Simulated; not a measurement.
What PBE and CCSD(T) cost for CH2BO

CH2BO has 5 atoms, and is taken here as neutral and with spin multiplicity 2. A run at the CCSD(T)/def2-TZVPP level (121 basis functions) needed 9.5 s, on 2 threads of an Arm Neoverse V2. Every run below took under ten seconds.

Neighbour distances: C–O 1.20 Å, B–O 1.39 Å, B–H 1.19 Å. Single points, run with an electronic-structure code. Settings: def2-TZVPP (121 functions); unrestricted. Each run used 2 threads of an Arm Neoverse V2.

Method     Energy (hartree)  Correlation energy (hartree)  Wall time  Notes
PBE-D4     −139.14782        –                             2.5 s
r²SCAN-D4  −139.24072        –                             2.8 s
B3LYP-D4   −139.33102        –                             1.6 s
PBE0-D4    −139.14917        –                             1.6 s
ωB97M-V    −139.26366        –                             7.0 s
CCSD(T)    −139.02640        −0.48958                      9.5 s      3 frozen orbitals

No ratio to PBE-D4 is drawn for the higher levels, because of different settings or searches for a lower state.

The CCSD(T) run was launched with:
    dft run in.yaml --threads 2 --pin off --events-out ev --progress --plain --max-ram 4352MiB

Each time is the wall time of a single run on a host shared with other jobs, which makes it rough. The program was a development build of December 2026, and later builds may differ in speed. Unless noted, its times include a search for a lower state from other starts. The results hold for the settings shown, and need not be converged.
